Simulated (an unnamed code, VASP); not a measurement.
# What r²SCAN cost for SrO

The system is a crystal of composition SrO. A relaxation of cell and atoms at the r²SCAN+rVV10 level (4 atoms, 6×6×4 k mesh) took 49 s in the unnamed code, on 2 threads of an Intel Xeon Platinum 8259CL (Cascade Lake).

Starting cell: 4 atoms, space group P6_3/mmc, edges of 4.234, 4.234 and 5.110 Å, angles of 90°, 90° and 119.9°, 19.84 Å³ per atom. Relaxation of cell and atoms, run with the unnamed code. Further output: fields on a grid. Settings: plane waves to 500 eV with PAW; a 6×6×4 k mesh; no spin polarisation. r²SCAN+rVV10 took 49 s on 2 threads of an Intel Xeon Platinum 8259CL (Cascade Lake). Result: relaxed volume 20.10 Å³/atom, gap 2.95 eV.

The cell is the same as at the start above. Single point with forces, stress and fields on a grid, computed with VASP 6.6.1. Settings: plane waves to 520 eV with PAW (O, Sr_sv); a 6×6×4 k mesh; no spin polarisation. PBEsol result: gap 2.59 eV, pressure 0.6 GPa.

The r²SCAN+rVV10 run was launched with `dft run input.yaml --threads 2 --pin off --max-ram 2211MiB --backend cpu --events-out ev --progress --plain --runs-dir out`.

Times are wall-clock times, each measured once on a shared host, where other jobs can slow it. The unnamed code was a development build of December 2026, and later builds may differ in speed. Gaps are read on the k mesh, which can miss the band edges. The results hold for the settings shown, and need not be converged.
